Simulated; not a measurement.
# What r²SCAN and B3LYP cost for BNH5O2Cl

BNH5O2Cl has 10 atoms, and is taken here as neutral and with spin multiplicity 1. A geometry optimisation at the B3LYP/def2-SVP level (99 basis functions) finished in 21 s, on 2 threads of an Arm Neoverse V2. Every run below took under a minute.

Neighbour distances at the start include: B–O 1.37 Å, B–N 1.49 Å, Cl–H 1.34 Å, O–H 0.96 Å. No bond of normal length joins BNH4O2 and HCl, which come within 2.25 Å. Geometry optimisation, computed with an electronic-structure code. Settings: def2-SVP (99 functions). B3LYP took 21 s on 2 threads of an Arm Neoverse V2. Result: energy −693.11813 hartree, dipole 3.88 D.

Neighbour distances at the start include: B–O 1.37 Å, B–N 1.49 Å, Cl–H 1.34 Å, O–H 0.97 Å. No bond of normal length joins BNH4O2 and HCl, which come within 2.25 Å. Geometry optimisation, run with an electronic-structure code. Settings: 6-31G* (89 functions). r²SCAN took 14 s on 2 threads of an AMD EPYC 9R45 (Zen 5). Result: energy −693.22278 hartree, dipole 5.71 D.

The B3LYP/def2-SVP run was launched with `dft run input.yaml --threads 2 --pin off --max-ram 3072MiB --backend cpu --events-out ev --progress --plain --runs-dir out`.

Times are wall-clock times, each measured once on a shared host, where other jobs can slow it. The times of the program are those of a development build of December 2026. Unless noted, its times include a search for a lower state from other starts. The results hold for the settings shown, and need not be converged.
